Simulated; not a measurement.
# The cost of calculations on C2H5InO

C2H5InO has 9 atoms, and is taken here with a charge of +1 and with spin multiplicity 2. A run at the CCSD(T)/def2-TZVPP level (213 basis functions) needed 10 s, on one NVIDIA H100 GPU and 2 threads of an AMD EPYC 7R13 (Zen 3). Every run below took under a minute.

Neighbour distances include: In–O 2.02 Å, C–O 1.33 Å, C–C 1.33 Å, In–H 1.70 Å. Single points, run with an electronic-structure code. Settings: unrestricted; core potential.

| Method | Basis | Energy (hartree) | Correlation energy (hartree) | Wall time | Hardware | Notes |
| --- | --- | --- | --- | --- | --- | --- |
| PBE-D4 | def2-TZVPP (213 functions) | −344.11435 | – | 6.0 s | 2 threads, AMD EPYC 7R13 (Zen 3) |  |
| r²SCAN-D4 | def2-TZVPP (213 functions) | −344.28580 | – | 9.0 s | 2 threads, AMD EPYC 7R13 (Zen 3) |  |
| B3LYP-D4 | def2-TZVPP (213 functions) | −344.37885 | – | 7.5 s | 2 threads, AMD EPYC 7R13 (Zen 3) |  |
| PBE0-D4 | def2-TZVPP (213 functions) | −344.12058 | – | 6.5 s | 2 threads, AMD EPYC 7R13 (Zen 3) |  |
| ωB97M-V | def2-TZVPP (213 functions) | −344.17693 | – | 17 s | 2 threads, AMD EPYC 7R13 (Zen 3) |  |
| B2PLYP | def2-TZVPP (213 functions) | −343.95869 | – | 20 s | 2 threads, AMD EPYC 7R13 (Zen 3) | 7 frozen orbitals |
| MP2 | def2-QZVPP (403 functions) | −343.51684 | −1.02592 | 12 s | 1 × NVIDIA H100 + 2 threads, AMD EPYC 7R13 (Zen 3) | 7 frozen orbitals |
| CCSD(T) | def2-TZVPP (213 functions) | −343.34165 | −0.85951 | 10 s | 1 × NVIDIA H100 + 2 threads, AMD EPYC 7R13 (Zen 3) | 7 frozen orbitals |

No ratio to PBE-D4/def2-TZVPP is drawn for the higher levels, because of different hardware or settings or searches for a lower state.

The CCSD(T)/def2-TZVPP run was launched with `dft run in.yaml --threads 2 --pin off --events-out ev --progress --plain --max-ram 22528MiB --backend cuda --devices 0, --max-vram 18GiB`.

Times are wall-clock times, each measured once on a host shared with other jobs, which makes it rough. Other jobs may have used the GPU too. The program was a development build of December 2026, and later builds may differ in speed. Unless noted, its times include a search for a lower state from other starts. The results hold for the settings shown, and need not be converged.
